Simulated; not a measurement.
# CH2GaN at 8 levels of theory: results, times and hardware

CH2GaN has 5 atoms, and is taken here with a charge of +1 and with spin multiplicity 2. A run at the CCSD(T)/def2-TZVPP level (138 basis functions) finished in 64 s, on 2 threads of an Arm Neoverse V1. Every run below took under five minutes.

Neighbour distances: C–N 1.15 Å, Ga–H 1.66 Å, C–H 1.07 Å. No bond of normal length joins CHN and GaH, which come within 2.76 Å. Single points, computed with an electronic-structure code. Settings: unrestricted. Hardware for each run: 2 threads of an Arm Neoverse V1.

| Method | Basis | Energy (hartree) | Correlation energy (hartree) | Wall time | Notes |
| --- | --- | --- | --- | --- | --- |
| PBE-D4 | def2-TZVPP (138 functions) | −2018.18014 | – | 2.1 s |  |
| r²SCAN-D4 | def2-TZVPP (138 functions) | −2018.51351 | – | 5.5 s |  |
| B3LYP-D4 | def2-TZVPP (138 functions) | −2018.64284 | – | 3.2 s |  |
| PBE0-D4 | def2-TZVPP (138 functions) | −2018.21537 | – | 2.9 s |  |
| ωB97M-V | def2-TZVPP (138 functions) | −2018.44710 | – | 11 s |  |
| B2PLYP | def2-TZVPP (138 functions) | −2018.14781 | – | 6.0 s | 11 frozen orbitals |
| MP2 | def2-QZVPP (263 functions) | −2017.27923 | −0.78722 | 29 s | 11 frozen orbitals |
| CCSD(T) | def2-TZVPP (138 functions) | −2017.00317 | −0.55566 | 64 s | 11 frozen orbitals |

No ratio to PBE-D4/def2-TZVPP is drawn for the higher levels, because of different settings or searches for a lower state.

The CCSD(T)/def2-TZVPP run was launched with `dft run in.yaml --threads 2 --pin off --events-out ev --progress --plain --max-ram 4352MiB`.

Each time is the wall time of a single run on a host shared with other jobs, which makes it rough. The times of the program are those of a development build of December 2026. Unless noted, its times include a search for a lower state from other starts. Results belong to these settings; their convergence is not shown here.
